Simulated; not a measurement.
Li2VO3F: results and run times by method

The system is a periodic cell of composition Li2VO3F. A run at the r²SCAN level (14 atoms, 5×5×4 k mesh) needed 61 s, on 1 thread of an AMD EPYC 9R14 (Zen 4). Every run below took under five minutes.

Cell: 14 atoms, space group P1, edges of 5.050, 5.214 and 5.796 Å, angles of 91.1°, 91.3° and 111.7°, 10.12 Å³ per atom. Single points with forces, stress, populations and field gradients, computed with an electronic-structure code. Settings: a 5×5×4 k mesh; no spin polarisation. Each one ran with 1 thread of an AMD EPYC 9R14 (Zen 4).

Method  Basis        Gap (eV)  Pressure (GPa)  Largest force (eV/Å)  Wall time  Notes
PBE     PAW, 420 eV  2.32      −3.9            1.107                 36 s       also fields on a grid
r²SCAN  PAW, 500 eV  2.58      −8.6            1.515                 61 s

No cost ratio is given, since the runs differ in settings. The forces show that the atoms are well away from equilibrium.

The r²SCAN run was launched with:
    dft run input.yaml --threads 1 --pin off --max-ram 2560MiB --backend cpu --events-out ev --progress --plain --runs-dir out

Each time is the wall time of a single run on a host shared with other jobs, which makes it rough. The program was a development build of December 2026, and later builds may differ in speed. Gaps are read on the k mesh, which can miss the band edges. Results belong to these settings; their convergence is not shown here.
